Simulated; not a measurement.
# What revPBE0 and PBE0 cost for C13H12

C13H12 (SMILES Cc1ccccc1-c1ccccc1) has 25 atoms, and is taken here as neutral and with spin multiplicity 3, which need not be its ground state. A run at the PBE0/cc-pVTZ level (558 basis functions) finished in 8.5 s, on one NVIDIA H100 GPU and 4 threads of an AMD EPYC 7R13 (Zen 3). Every run below took under ten seconds.

Neighbour distances: C–C 1.38 to 1.50 Å, C–H 1.08 to 1.09 Å. Single point with forces, computed with an electronic-structure code. Settings: cc-pVTZ (558 functions); unrestricted. PBE0 took 8.5 s on one NVIDIA H100 GPU and 4 threads of an AMD EPYC 7R13 (Zen 3). Result: energy −502.02556 hartree, dipole 0.44 D.

Another geometry was used too. Neighbour distances: C–C 1.14 to 1.76 Å, C–H 0.91 to 1.31 Å. No bond of normal length joins C13H11 and H, which come within 1.35 Å. The geometry need not be a minimum. Single point with forces, computed with an electronic-structure code. Settings: def2-mTZVPP (307 functions); unrestricted; density fitting. revPBE0 took 3.4 s on one NVIDIA H100 GPU and 4 threads of an AMD EPYC 7R13 (Zen 3). Result: energy −501.86370 hartree, dipole 1.09 D.

The PBE0/cc-pVTZ run was launched with `dft run in.yaml --threads 4 --pin off --events-out ev --progress --plain --max-ram 46080MiB --backend cuda --devices 0, --max-vram 37GiB`.

Each time is the wall time of a single run on a shared host, where other jobs can slow it. Other jobs may have used the GPU too. The program was a development build of December 2026, and later builds may differ in speed. Unless noted, its times include a search for a lower state from other starts. Results belong to these settings; their convergence is not shown here.
